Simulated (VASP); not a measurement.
Timings for CoNi3Si8: PBE, r²SCAN and more

The system is a crystal of composition CoNi3Si8. A run at the r²SCAN level (12 atoms, 8×8×8 k mesh) took 24 min in VASP, with 1 MPI rank on an AMD EPYC 7R43 (Zen 3).

Cell: 12 atoms, space group Pm-3m, edges of 5.410 Å, angles of 90°, 13.19 Å³ per atom. Single points with forces and stress, computed with VASP 6.6.1. Settings: no spin polarisation.

Method  Basis                     k mesh         Gap (eV)  Pressure (GPa)  Wall time  Hardware
PBE     PAW (Co, Ni, Si), 600 eV  8×8×8 shifted  none      −0.7            3.3 min    1 MPI rank, Intel Xeon
PBEsol  PAW (Co, Ni, Si), 600 eV  12×12×12       none      −5.0            16 min     1 MPI rank, Intel Xeon
r²SCAN  PAW (Co, Ni, Si), 520 eV  8×8×8          none      −5.4            24 min     1 MPI rank, AMD EPYC 7R43 (Zen 3)

No ratio to PBE is drawn for r²SCAN, since the runs differ in hardware and settings. The time of r²SCAN includes a first step with PBE, which took 5.1 min. A busy host probably lengthened the run of r²SCAN.

Each step of the r²SCAN run was launched with:
    mpirun -np 1 vasp_std > vasp.out

Times are wall-clock times, each measured once on a host shared with other jobs, which makes it rough. Results belong to these settings; their convergence is not shown here.
